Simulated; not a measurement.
# The cost of calculations on GaSi2H4O

GaSi2H4O (SMILES [SiH3][O]1[SiH][Ga]<-1) has 8 atoms, and is taken here as neutral and with spin multiplicity 2. A run at the r²SCAN-D4/def2-SVP level (102 basis functions) needed 3.9 s, on 2 threads of an Arm Neoverse V2.

Neighbour distances: Ga–Si 2.50 Å, Ga–O 2.09 Å, Si–O 1.61 to 2.03 Å, Si–H 1.46 to 1.49 Å. Single points, run with an electronic-structure code. Settings: unrestricted. Hardware for each run: 2 threads of an Arm Neoverse V2.

| Method | Basis | Energy (hartree) | Wall time | Notes |
| --- | --- | --- | --- | --- |
| r²SCAN-D4 | def2-SVP (102 functions) | −2580.87931 | 3.9 s | no search from other starts |
| HF | STO-3G (45 functions) | −2548.31160 | 6.3 s |  |

No ratio is drawn from the two times, since the runs differ in settings. ⟨S²⟩ of the unrestricted determinant reaches 1.90, against 0.75 for a pure spin state.

The r²SCAN-D4/def2-SVP run was launched with `dft run input.yaml --threads 2 --pin off --max-ram 4350MiB --events-out events.jsonl --progress --plain --runs-dir runs`.

Each time is the wall time of a single run on a shared host, where other jobs can slow it. The program was a development build of December 2026, and later builds may differ in speed. Unless noted, its times include a search for a lower state from other starts. The results hold for the settings shown, and need not be converged.
